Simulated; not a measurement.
# Timings for ZnGeH3F: HF and r²SCAN

ZnGeH3F (SMILES [F][GeH+][ZnH2-]) has 6 atoms, and is taken here as neutral and with spin multiplicity 1. A run at the r²SCAN-D4/def2-SVP level (92 basis functions) needed 2.3 s, on 1 thread of an Arm Neoverse V2.

Neighbour distances: Zn–Ge 2.92 Å, Ge–F 1.89 Å, Ge–H 1.67 Å, Zn–H 1.47 to 1.56 Å. Single points, computed with an electronic-structure code. Hardware for each run: 1 thread of an Arm Neoverse V2.
- r²SCAN-D4 (def2-SVP, 92 functions; no search from other starts): 2.3 s; energy −3957.36693 hartree
- HF (STO-3G, 44 functions): 4.8 s; energy −3908.61954 hartree

No cost ratio is given, since the runs differ in settings.

The r²SCAN-D4/def2-SVP run was launched with `dft run input.yaml --threads 1 --pin off --max-ram 2610MiB --events-out events.jsonl --progress --plain --runs-dir runs`.

Times are wall-clock times, each measured once on a shared host, where other jobs can slow it. The program was a development build of December 2026, and later builds may differ in speed. Unless noted, its times include a search for a lower state from other starts. The results hold for the settings shown, and need not be converged.
